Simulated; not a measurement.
Timings for BH2O2Cl: PBE, CCSD(T) and more

BH2O2Cl has 6 atoms, and is taken here as neutral and with spin multiplicity 1. A run at the CCSD(T)/def2-TZVPP level (163 basis functions) took 13 s, on 2 threads of an Intel Xeon 6975P-C (Granite Rapids).

Neighbour distances: B–Cl 1.76 Å, B–O 1.23 to 1.68 Å, O–H 0.97 Å. Single points, run with an electronic-structure code. Each one ran with 2 threads of an Intel Xeon 6975P-C (Granite Rapids).

Method     Basis                       Energy (hartree)  Correlation energy (hartree)  HOMO–LUMO gap (eV)  Wall time  Notes
LDA        def2-TZVPP (163 functions)  −634.03843        –                             –                   0.50 s
PBE-D4     def2-TZVPP (163 functions)  −636.49600        –                             –                   0.75 s
B97M-V     def2-TZVPP (163 functions)  −636.72058        –                             –                   2.9 s
r²SCAN-D4  def2-TZVPP (163 functions)  −636.75753        –                             –                   1.8 s
HF         STO-3G (26 functions)       −627.85996        –                             –                   0.10 s
B3LYP-D4   def2-TZVPP (163 functions)  −636.90180        –                             –                   1.4 s
PBE0-D4    def2-TZVPP (163 functions)  −636.53158        –                             7.37                1.2 s
ωB97M-V    def2-TZVPP (163 functions)  −636.80217        –                             –                   3.2 s
PBE-QIDH   def2-TZVPP (163 functions)  −636.42202        –                             –                   2.4 s      8 frozen orbitals
MP2        def2-QZVPP (301 functions)  −636.10412        −0.84032                      –                   7.5 s      8 frozen orbitals
RPA@PBE    def2-TZVPP (163 functions)  −636.39644        −1.19952                      –                   2.2 s      8 frozen orbitals
CCSD(T)    def2-TZVPP (163 functions)  −636.06728        −0.82459                      –                   13 s       8 frozen orbitals

With matching settings and hardware, PBE-QIDH/def2-TZVPP took about 0.83 times as long as B97M-V/def2-TZVPP, RPA@PBE/def2-TZVPP about 0.76 times and CCSD(T)/def2-TZVPP about 4.5 times. A ratio under one can come from fewer iterations or a quieter host. No ratio to B97M-V/def2-TZVPP is drawn for MP2/def2-QZVPP, since the runs differ in settings.

The CCSD(T)/def2-TZVPP run was launched with:
    dft run in.yaml --threads 2 --pin off --events-out ev --progress --plain --max-ram 4352MiB

Each time is the wall time of a single run on a shared host, where other jobs can slow it. The times of the program are those of a development build of December 2026. Unless noted, its times include a search for a lower state from other starts. The results hold for the settings shown, and need not be converged.
